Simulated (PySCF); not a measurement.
# C15H15Gd at 4 levels of theory: results, times and hardware

C15H15Gd has 31 atoms, and is taken here as neutral and with spin multiplicity 1. A run at the B3LYP level (318 basis functions) needed 44 s in PySCF, on 8 threads of an Arm Neoverse V1, building on an earlier run.

Neighbour distances: Gd–C 2.74 to 2.79 Å, C–C 1.42 to 1.43 Å, C–H 1.10 Å. Single points with forces, run with PySCF 2.14.0. Settings: Gd lcecp-1-SVP with ECP53, C def2-SVP, H def2-SVP (318 functions); density fitting; 7 f electrons in the core, outside the multiplicity; started from an earlier run. Hardware for each run: 8 threads of an Arm Neoverse V1.
- revPBE: 31 s; energy −616.07354 hartree, HOMO–LUMO gap 2.66 eV
- HF: 27 s; energy −611.85058 hartree, HOMO–LUMO gap 8.88 eV
- B3LYP: 44 s; energy −616.19843 hartree, HOMO–LUMO gap 3.79 eV
- CAM-B3LYP: 60 s; energy −615.80285 hartree, HOMO–LUMO gap 6.28 eV

No ratio to revPBE is drawn for B3LYP or CAM-B3LYP, because of a start from an earlier run.

The B3LYP run was launched with `OMP_NUM_THREADS=8 python run.py`.

Each time is the wall time of a single run on a host shared with other jobs, which makes it rough. The results hold for the settings shown, and need not be converged.
